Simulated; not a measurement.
What PBE and CCSD(T) cost for CH8SSiSn

CH8SSiSn (SMILES C[SiH2][SnH2][SH]) has 12 atoms, and is taken here as neutral and with spin multiplicity 1. A run at the CCSD(T)/def2-TZVPP level (277 basis functions) took 5.4 min, on 4 threads of an Arm Neoverse V1. Every run below took under ten minutes.

Neighbour distances include: Sn–S 2.42 Å, Sn–Si 2.56 Å, Si–C 1.87 Å, Sn–H 1.71 Å. Single points, run with an electronic-structure code. Settings: core potential. Hardware for each run: 4 threads of an Arm Neoverse V1.

Method     Basis                       Energy (hartree)  Correlation energy (hartree)  HOMO–LUMO gap (eV)  Dipole (D)  Wall time  Notes
PBE-D4     def2-TZVPP (277 functions)  −944.58312        –                             4.33                1.98        3.4 s      also forces
r²SCAN-D4  def2-TZVPP (277 functions)  −944.97026        –                             4.85                2.10        7.0 s      also forces
PBE0-D4    def2-TZVPP (277 functions)  −944.66850        –                             6.27                –           4.6 s
ωB97M-V    def2-TZVPP (277 functions)  −944.83315        –                             9.97                2.11        17 s       also forces
ωB97X-V    def2-TZVPP (277 functions)  −944.83434        –                             10.41               –           12 s
B2PLYP     def2-TZVPP (277 functions)  −944.46220        –                             –                   –           8.0 s      15 frozen orbitals
MP2        def2-QZVPP (519 functions)  −943.50070        −1.06904                      –                   –           30 s       15 frozen orbitals
CCSD(T)    def2-TZVPP (277 functions)  −943.31316        −0.90559                      –                   –           5.4 min    15 frozen orbitals

At the same numerical settings on the same kind of machine, r²SCAN-D4/def2-TZVPP took about 2.1 times as long as PBE-D4/def2-TZVPP, and ωB97M-V/def2-TZVPP about 5.0 times. No ratio to PBE-D4/def2-TZVPP is drawn for the other higher levels, since the runs differ in settings.

The CCSD(T)/def2-TZVPP run was launched with:
    dft run in.yaml --threads 4 --pin off --events-out ev --progress --plain --max-ram 10444MiB

Times are wall-clock times, each measured once on a shared host, where other jobs can slow it. The times of the program are those of a development build of December 2026. Unless noted, its times include a search for a lower state from other starts. The results hold for the settings shown, and need not be converged.
